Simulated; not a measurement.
# What PBE and HSE06 cost for YbPtP

The system is a crystal of composition YbPtP. A run at the HSE06 level (3 atoms, 6×6×4 k mesh) finished in 34 s, on 4 threads of an Arm Neoverse V1. Every run below took under a minute.

Starting cell: 3 atoms, space group P-6m2, edges of 4.114, 4.114 and 4.021 Å, angles of 90°, 90° and 120°, 19.65 Å³ per atom. Relaxations at fixed volume, run with an electronic-structure code. Settings: a 6×6×6 k mesh; no spin polarisation. Each run used 4 threads of an Arm Neoverse V1.

| Method | Basis | Gap (eV) | Wall time |
| --- | --- | --- | --- |
| RPBE-D4 | PAW, 420 eV | none | 5.8 s |
| revPBE-D3(BJ) | PAW, 420 eV | none | 5.9 s |
| r²SCAN | PAW, 500 eV | none | 15 s |

No ratio to RPBE-D4 is drawn for r²SCAN, since the runs differ in settings.

The cell is the same as at the start above. Single points with forces, stress and populations, run with an electronic-structure code. Settings: plane waves to 420 eV with PAW; a 6×6×4 k mesh; no spin polarisation. Hardware for each run: 4 threads of an Arm Neoverse V1.

| Method | Gap (eV) | Pressure (GPa) | Wall time | Notes |
| --- | --- | --- | --- | --- |
| PBE | none | −1.0 | 1.8 s | also fields on a grid |
| HSE06 | none | −1.1 | 34 s | also DOS |

No cost ratio is given, since the runs differ in settings.

The HSE06 run was launched with `dft run input.yaml --threads 4 --pin off --max-ram 6144MiB --backend cpu --events-out ev --progress --plain --runs-dir out`.

Times are wall-clock times, each measured once on a host shared with other jobs, which makes it rough. The program was a development build of December 2026, and later builds may differ in speed. Results belong to these settings; their convergence is not shown here.
